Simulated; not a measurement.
# What PBE and HSE06 cost for InAl14N16

The system is a supercell of composition InAl14N16 with a charge of −3 per cell. A run at the HSE06 level (31 atoms, 1×1×1 shifted k mesh) finished in 6.9 s, on 8 threads of an Intel Xeon Platinum 8488C (Sapphire Rapids). Every run below took under ten seconds.

Cell: 31 atoms, edges of 6.260, 6.260 and 10.035 Å, angles of 90°, 90° and 120°, 10.98 Å³ per atom. Single points with forces, run with an electronic-structure code. Settings: no spin polarisation. Each one ran with 8 threads of an Intel Xeon Platinum 8488C (Sapphire Rapids).

| Method | Basis | k mesh | Gap (eV) | Largest force (eV/Å) | Wall time |
| --- | --- | --- | --- | --- | --- |
| LDA | PAW (an earlier set), 420 eV | 1×1×1 shifted | 3.78 | 0.251 | 0.93 s |
| PBE | PAW (an earlier set), 420 eV | 2×2×2 shifted | 3.58 | 0.575 | 1.7 s |
| r²SCAN | PAW (an earlier set), 500 eV | 1×1×1 shifted | 4.42 | 0.213 | 1.6 s |
| HSE06 | PAW (an earlier set), 420 eV | 1×1×1 shifted | 5.28 | 0.256 | 6.9 s |

No ratio to PBE is drawn for r²SCAN or HSE06, since the runs differ in settings. From LDA to HSE06 the gap goes from 3.78 to 5.28 eV.

The HSE06 run was launched with `dft run input.yaml --threads 8 --pin off --max-ram 19783MiB --backend cpu --events-out ev --progress --plain --runs-dir out`.

Each time is the wall time of a single run on a shared host, where other jobs can slow it. The program was a development build of December 2026, and later builds may differ in speed. Gaps lie between the cell's highest filled and lowest empty level on the k mesh. The 1×1×1 mesh is coarse, and a denser one would cost more. The results hold for the settings shown, and need not be converged.
